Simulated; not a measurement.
# CdTe3: results and run times by method

The system is a crystal of composition CdTe3. A run at the r²SCAN level (4 atoms, 12×12×12 k mesh) needed 34 s, on 1 thread of an Intel Xeon 6975P-C (Granite Rapids). Every run below took under a minute.

Starting cell: 4 atoms, space group I4/mmm, edges of 6.723 Å, angles of 134.9°, 134.9° and 65.7°, 37.58 Å³ per atom. Relaxation of cell and atoms, computed with an electronic-structure code. Settings: plane waves to 420 eV with PAW; a 5×5×5 k mesh; no spin polarisation. PBE took 22 s on 1 thread of an Intel Xeon 6975P-C (Granite Rapids). Result: relaxed volume 31.13 Å³/atom, no gap.

Another cell: 4 atoms, space group I4/mmm, edges of 6.931 Å, angles of 142.4°, 142.4° and 54.2°, 30.73 Å³ per atom. Single point with forces and stress, computed with an electronic-structure code. Settings: plane waves to 500 eV with PAW; a 12×12×12 k mesh; no spin polarisation. r²SCAN took 34 s on 1 thread of an Intel Xeon 6975P-C (Granite Rapids). Result: no gap, pressure −0.9 GPa, largest force 0.092 eV/Å.

The r²SCAN run was launched with `dft run input.yaml --threads 1 --pin off --max-ram 2560MiB --backend cpu --events-out ev --progress --plain --runs-dir out`.

Times are wall-clock times, each measured once on a host shared with other jobs, which makes it rough. The program was a development build of December 2026, and later builds may differ in speed. The results hold for the settings shown, and need not be converged.
